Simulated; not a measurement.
# How long does PBE0 take for NaSiH2O?

NaSiH2O has 5 atoms, and is taken here with a charge of +1 and with spin multiplicity 1. A geometry optimisation at the PBE0-D4/def2-TZVP level (112 basis functions) took 1.7 min, on 2 threads of an Arm Neoverse N1. Every run below took under five minutes.

Neighbour distances at the start: Si–O 1.57 Å, Na–O 2.21 Å, Si–H 1.54 Å, Na–H 2.24 Å. Geometry optimisation, computed with an electronic-structure code. Settings: def2-TZVP (112 functions). PBE0-D4 took 1.7 min on 2 threads of an Arm Neoverse N1. Result: energy −527.75897 hartree.

Neighbour distances at the start: Si–O 1.53 Å, Na–O 2.12 Å, Si–H 1.48 Å, Na–H 1.97 Å. Geometry optimisation, run with an electronic-structure code. Settings: def2-SVP (57 functions). PBE-D4 took 14 s on 2 threads of an Arm Neoverse N1. Result: energy −527.30932 hartree.

The PBE0-D4/def2-TZVP run was launched with `dft run in.yaml --threads 2 --pin off --events-out ev --progress --plain --max-ram 4352MiB`.

Each time is the wall time of a single run on a shared host, where other jobs can slow it. The program was a development build of December 2026, and later builds may differ in speed. Unless noted, its times include a search for a lower state from other starts. The results hold for the settings shown, and need not be converged.
